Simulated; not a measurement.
# How long does CCSD(T) take for C4H8BClO2?

C4H8BClO2 (SMILES CCC1COB(Cl)O1) has 16 atoms, and is taken here as neutral and with spin multiplicity 1. A run at the CCSD(T)/def2-SVP level (156 basis functions) needed 41 s, on 4 threads of an Intel Xeon Platinum 8375C (Ice Lake). Every run below took under a minute.

Neighbour distances include: B–Cl 1.76 Å, C–O 1.43 to 1.44 Å, B–O 1.36 Å, C–C 1.52 to 1.55 Å. Single points, run with an electronic-structure code. Hardware for each run: 4 threads of an Intel Xeon Platinum 8375C (Ice Lake).
- MP2 (def2-TZVPP, 371 functions; 12 frozen orbitals): 14 s; energy −791.75361 hartree, correlation energy −1.42349 hartree
- CCSD(T) (def2-SVP, 156 functions; 12 frozen orbitals): 41 s; energy −791.03052 hartree, correlation energy −1.23403 hartree

No cost ratio is given, since the runs differ in settings.

Another geometry was used too. Neighbour distances include: B–Cl 1.70 Å, C–O 1.42 Å, B–O 1.36 Å, C–C 1.52 to 1.55 Å. Single point, computed with an electronic-structure code. Settings: def2-SVP (156 functions); no search from other starts. r²SCAN-D4 took 2.4 s on 4 threads of an Intel Xeon Platinum 8375C (Ice Lake). Result: energy −792.27678 hartree.

The CCSD(T)/def2-SVP run was launched with `dft run input.yaml --threads 4 --pin off --max-ram 7830MiB --events-out events.jsonl --progress --plain --runs-dir runs`.

Times are wall-clock times, each measured once on a shared host, where other jobs can slow it. The times of the program are those of a development build of December 2026. Unless noted, its times include a search for a lower state from other starts. Results belong to these settings; their convergence is not shown here.
